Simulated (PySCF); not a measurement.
# How long does PBE0 take for C3H7ClOSi?

C3H7ClOSi (SMILES Cl[SiH]1CCCO1) has 13 atoms, and is taken here as neutral and with spin multiplicity 1. A TDDFT calculation at the PBE0/def2-SVPD level (190 basis functions) finished in 45 s in PySCF, on 1 thread of an Arm Neoverse N1. Every run below took under a minute.

Neighbour distances include: Si–Cl 2.01 Å, Si–O 1.63 Å, Si–C 1.90 Å, C–O 1.41 Å. TDDFT calculation with polarisability and fields on a grid, run with PySCF 2.14.0 (with in-house routines). Settings: def2-SVPD (190 functions); density fitting. PBE0 (6 singlets and 2 triplets) took 45 s on 1 thread of an Arm Neoverse N1. Result: lowest singlet excitation 7.28 eV, HOMO–LUMO gap 8.53 eV.

Neighbour distances include: Si–Cl 2.01 Å, Si–O 1.63 Å, Si–C 1.90 Å, C–O 1.41 Å. NMR calculation with field gradients and fields on a grid, computed with PySCF 2.14.0 (with in-house routines). Settings: pcSseg-1 (151 functions); density fitting. BLYP took 26 s on 1 thread of an Arm Neoverse V2. Result: mean C shielding 135.5 ppm, mean H shielding 28.90 ppm, HOMO–LUMO gap 6.52 eV.

Each time is the wall time of a single run on a host shared with other jobs, which makes it rough. Results belong to these settings; their convergence is not shown here.
